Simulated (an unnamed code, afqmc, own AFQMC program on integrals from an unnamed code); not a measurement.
# GeSiH3: results and run times by method

GeSiH3 has 5 atoms, and is taken here with a charge of +1 and with spin multiplicity 1. A run at the CCSD(T)/def2-QZVPP level (249 basis functions) finished in 7.5 s in the unnamed code, on one NVIDIA H100 GPU and 1 thread of an AMD EPYC 7R13 (Zen 3).

Neighbour distances: Ge–Si 2.32 Å, Ge–H 1.55 Å, Si–H 1.52 Å. Single points, computed with the unnamed code.

| Method | Basis | Energy (hartree) | Correlation energy (hartree) | Wall time | Hardware | Notes |
| --- | --- | --- | --- | --- | --- | --- |
| LDA | cc-pVDZ (60 functions) | −2363.51495 | – | 3.8 s | 1 thread, Arm Neoverse V1 | unrestricted |
| PBE | cc-pVDZ (60 functions) | −2367.40364 | – | 4.9 s | 1 thread, Arm Neoverse V1 | unrestricted |
| B97M-V | cc-pVDZ (60 functions) | −2367.40858 | – | 24 s | 1 thread, Arm Neoverse V1 | unrestricted |
| r²SCAN | cc-pVDZ (60 functions) | −2367.82810 | – | 11 s | 1 thread, AMD EPYC 7R13 (Zen 3) | unrestricted |
| HF | cc-pVDZ (60 functions) | −2365.66135 | – | 3.5 s | 1 thread, Arm Neoverse V1 | unrestricted |
| B3LYP | cc-pVDZ (60 functions) | −2367.94284 | – | 6.5 s | 1 thread, Arm Neoverse V1 | unrestricted |
| PBE0 | cc-pVDZ (60 functions) | −2367.48657 | – | 4.9 s | 1 thread, AMD EPYC 7R13 (Zen 3) | unrestricted |
| ωB97M-V | cc-pVDZ (60 functions) | −2367.73099 | – | 14 s | 1 thread, AMD EPYC 7R13 (Zen 3) | unrestricted |
| B2PLYP | cc-pVDZ (60 functions) | −2367.32439 | – | 9.0 s | 1 thread, Arm Neoverse V1 | 19 frozen orbitals; unrestricted |
| MP2 | 6-31G (48 functions) | −2365.58386 | −0.29674 | 0.72 s | 1 thread, Arm Neoverse V1 | no frozen orbitals |
| RPA@PBE | cc-pVDZ (60 functions) | −2365.95273 | −0.32683 | 7.5 s | 1 thread, Arm Neoverse V1 | 19 frozen orbitals; unrestricted |
| CCSD(T) | cc-pVDZ (60 functions) | −2365.85251 | −0.19976 | 3.6 s | 1 thread, Arm Neoverse V1 | 19 frozen orbitals; also forces |
| CCSD(T) | def2-QZVPP (249 functions) | −2365.99123 | −0.24731 | 7.5 s | 1 × NVIDIA H100 + 1 thread, AMD EPYC 7R13 (Zen 3) | 19 frozen orbitals |
| CCSDT(Q) | cc-pVDZ (60 functions) | −2365.85410 | −0.20134 | 17 s | 1 thread, Arm Neoverse V1 | 19 frozen orbitals |
| CCSDTQ | cc-pVDZ (60 functions) | −2365.85414 | −0.20138 | 17 s | 1 × NVIDIA H100 + 1 thread, AMD EPYC 7R13 (Zen 3) | 19 frozen orbitals |

No ratio to PBE/cc-pVDZ is drawn for the higher levels, because of different hardware or settings or searches for a lower state. ⟨S²⟩ of the unrestricted determinant reaches 0.64, against 0.00 for a pure spin state. CCSDTQ/cc-pVDZ lies 1.63 millihartree below CCSD(T)/cc-pVDZ.

The geometry is the same as above. Single point, run with afqmc (an in-house AFQMC program). Settings: cc-pVDZ (60 functions); unrestricted; 10 correlated electrons; integrals made beforehand. AFQMC/CISD (phaseless, with the CISD trial state; statistical error 0.14 millihartree) result: energy −2365.85370 hartree.

The CCSD(T)/def2-QZVPP run was launched with `dft run in.yaml --threads 1 --pin off --events-out ev --progress --plain --max-ram 24576MiB --backend cuda --devices 0, --max-vram 18GiB`.

Each time is the wall time of a single run on a shared host, where other jobs can slow it. Other jobs may have used the GPU too. The unnamed code was a development build of December 2026, and later builds may differ in speed. Unless noted, its times include a search for a lower state from other starts. The results hold for the settings shown, and need not be converged.
